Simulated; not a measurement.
# What HF and r²SCAN cost for CH5AlSn

CH5AlSn (SMILES [CH3][Sn][AlH2]) has 8 atoms, and is taken here as neutral and with spin multiplicity 1. A run at the r²SCAN-D4/def2-SVP level (83 basis functions) took 2.5 s, on 1 thread of an Arm Neoverse V2.

Neighbour distances: Al–Sn 2.74 Å, Sn–C 2.25 Å, Al–H 1.57 to 1.58 Å, C–H 1.09 Å. Single points, computed with an electronic-structure code. Hardware for each run: 1 thread of an Arm Neoverse V2.

| Method | Basis | Energy (hartree) | HOMO–LUMO gap (eV) | Wall time | Notes |
| --- | --- | --- | --- | --- | --- |
| r²SCAN-D4 | def2-SVP (83 functions) | −497.70169 | 1.19 | 2.5 s | no search from other starts; core potential |
| HF | STO-3G (46 functions) | −6242.55775 | – | 0.60 s |  |

No ratio is drawn from the two times, since the runs differ in settings.

The r²SCAN-D4/def2-SVP run was launched with `dft run input.yaml --threads 1 --pin off --max-ram 2610MiB --events-out events.jsonl --progress --plain --runs-dir runs`.

Times are wall-clock times, each measured once on a host shared with other jobs, which makes it rough. The program was a development build of December 2026, and later builds may differ in speed. Unless noted, its times include a search for a lower state from other starts. Results belong to these settings; their convergence is not shown here.
